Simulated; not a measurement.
# C6H7NSi: results and run times by method

C6H7NSi (SMILES C#CC1=C(N)C=C[SiH2]1) has 15 atoms, and is taken here as neutral and with spin multiplicity 1. A run at the CCSD(T)/def2-SVP level (151 basis functions) needed 1.7 min, on 2 threads of an Intel Xeon at 2.5 GHz (Skylake/Cascade Lake). Every run below took under five minutes.

Neighbour distances include: Si–C 1.87 to 1.89 Å, C–N 1.36 Å, C–C 1.23 to 1.48 Å, Si–H 1.51 Å. Single points, run with an electronic-structure code. Each run used 2 threads of an Intel Xeon at 2.5 GHz (Skylake/Cascade Lake).
- MP2 (def2-TZVPP, 357 functions; 12 frozen orbitals): 56 s; energy −575.94845 hartree, correlation energy −1.25734 hartree
- CCSD(T) (def2-SVP, 151 functions; 12 frozen orbitals): 1.7 min; energy −575.40529 hartree, correlation energy −1.13429 hartree

No ratio is drawn from the two times, since the runs differ in settings.

Another geometry was used too. Neighbour distances include: Si–C 1.88 to 1.89 Å, C–N 1.37 Å, C–C 1.20 to 1.46 Å, Si–H 1.46 Å. Single point, run with an electronic-structure code. Settings: def2-SVP (151 functions); no search from other starts. r²SCAN-D4 took 7.2 s on 2 threads of an Intel Xeon at 2.5 GHz (Skylake/Cascade Lake). Result: energy −576.50808 hartree, HOMO–LUMO gap 2.58 eV.

The CCSD(T)/def2-SVP run was launched with `dft run input.yaml --threads 2 --pin off --max-ram 5220MiB --events-out events.jsonl --progress --plain --runs-dir runs`.

Times are wall-clock times, each measured once on a shared host, where other jobs can slow it. The times of the program are those of a development build of December 2026. Unless noted, its times include a search for a lower state from other starts. Results belong to these settings; their convergence is not shown here.
